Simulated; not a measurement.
# What HF and r²SCAN cost for CH4NTe

CH4NTe has 7 atoms, and is taken here with a charge of +1 and with spin multiplicity 3, which need not be its ground state. A run at the r²SCAN-D4/def2-SVP level (74 basis functions) finished in 3.6 s, on 2 threads of an Intel Xeon at 2.5 GHz (Skylake/Cascade Lake). Every run below took under ten seconds.

Neighbour distances: C–N 1.23 Å, Te–H 1.63 Å, N–H 1.02 to 1.11 Å, C–H 1.08 Å. No bond of normal length joins CH3N and HTe, which come within 2.35 Å. Single points, computed with an electronic-structure code. Settings: unrestricted. Each one ran with 2 threads of an Intel Xeon at 2.5 GHz (Skylake/Cascade Lake).

| Method | Basis | Energy (hartree) | Wall time | Notes |
| --- | --- | --- | --- | --- |
| r²SCAN-D4 | def2-SVP (74 functions) | −362.86637 | 3.6 s | no search from other starts; core potential |
| HF | STO-3G (41 functions) | −6640.28895 | 2.5 s |  |

No ratio is drawn from the two times, since the runs differ in settings. ⟨S²⟩ of the unrestricted determinant reaches 2.15, against 2.00 for a pure spin state.

The r²SCAN-D4/def2-SVP run was launched with `dft run input.yaml --threads 2 --pin off --max-ram 4350MiB --events-out events.jsonl --progress --plain --runs-dir runs`.

Times are wall-clock times, each measured once on a host shared with other jobs, which makes it rough. The times of the program are those of a development build of December 2026. Unless noted, its times include a search for a lower state from other starts. Results belong to these settings; their convergence is not shown here.
